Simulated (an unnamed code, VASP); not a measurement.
# How long does r²SCAN take for Cs3BiBr6?

The system is a crystal of composition Cs3BiBr6. A relaxation of cell and atoms at the r²SCAN+rVV10 level (10 atoms, 4×4×4 k mesh) took 69 s in the unnamed code, on 4 threads of an Intel Xeon Platinum 8259CL (Cascade Lake).

Starting cell: 10 atoms, space group Fm-3m, edges of 8.690 Å, angles of 120°, 120° and 90°, 46.41 Å³ per atom. Relaxation of cell and atoms, run with the unnamed code. Settings: plane waves to 500 eV with PAW; a 4×4×4 k mesh; no spin polarisation. r²SCAN+rVV10 took 69 s on 4 threads of an Intel Xeon Platinum 8259CL (Cascade Lake). Result: relaxed volume 46.41 Å³/atom, gap 3.81 eV.

The cell is the same as at the start above. Single point with forces and stress, run with VASP 6.6.1. Settings: plane waves to 500 eV with PAW (Bi_d, Br, Cs_sv); a 4×4×4 k mesh; no spin polarisation; PBEsol with 1 MPI rank on an AMD EPYC (Zen 5). Result: gap 3.34 eV, pressure 0.0 GPa, largest force 0.006 eV/Å.

The r²SCAN+rVV10 run was launched with `dft run input.yaml --threads 4 --pin off --max-ram 4608MiB --backend cpu --events-out ev --progress --plain --runs-dir out`.

Times are wall-clock times, each measured once on a host shared with other jobs, which makes it rough. The times of the unnamed code are those of a development build of December 2026. Gaps are read on the k mesh, which can miss the band edges. The results hold for the settings shown, and need not be converged.
